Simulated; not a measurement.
# What r²SCAN and CCSD(T) cost for C2H10ClPSi2

C2H10ClPSi2 (SMILES [SiH3]CC[SiH](P)Cl) has 16 atoms, and is taken here as neutral and with spin multiplicity 1. A run at the CCSD(T)/def2-SVP level (150 basis functions) finished in 22 s, on 4 threads of an Arm Neoverse V1. Every run below took under a minute.

Neighbour distances include: Si–Cl 2.10 Å, Si–P 2.28 Å, Si–C 1.89 to 1.90 Å, C–C 1.54 Å. Single points, computed with an electronic-structure code. Each one ran with 4 threads of an Arm Neoverse V1.

| Method | Basis | Energy (hartree) | Correlation energy (hartree) | Wall time | Notes |
| --- | --- | --- | --- | --- | --- |
| MP2 | def2-TZVPP (370 functions) | −1460.74797 | −0.94797 | 11 s | 22 frozen orbitals |
| CCSD(T) | def2-SVP (150 functions) | −1460.08969 | −0.85817 | 22 s | 22 frozen orbitals |

No ratio is drawn from the two times, since the runs differ in settings.

Another geometry was used too. Neighbour distances include: Si–Cl 2.03 Å, Si–P 2.25 Å, Si–C 1.90 to 1.91 Å, C–C 1.53 Å. Single point, computed with an electronic-structure code. Settings: def2-SVP (150 functions); no search from other starts. r²SCAN-D4 took 2.3 s on 4 threads of an Arm Neoverse V1. Result: energy −1462.17297 hartree.

The CCSD(T)/def2-SVP run was launched with `dft run input.yaml --threads 4 --pin off --max-ram 7830MiB --events-out events.jsonl --progress --plain --runs-dir runs`.

Each time is the wall time of a single run on a shared host, where other jobs can slow it. The times of the program are those of a development build of December 2026. Unless noted, its times include a search for a lower state from other starts. The results hold for the settings shown, and need not be converged.
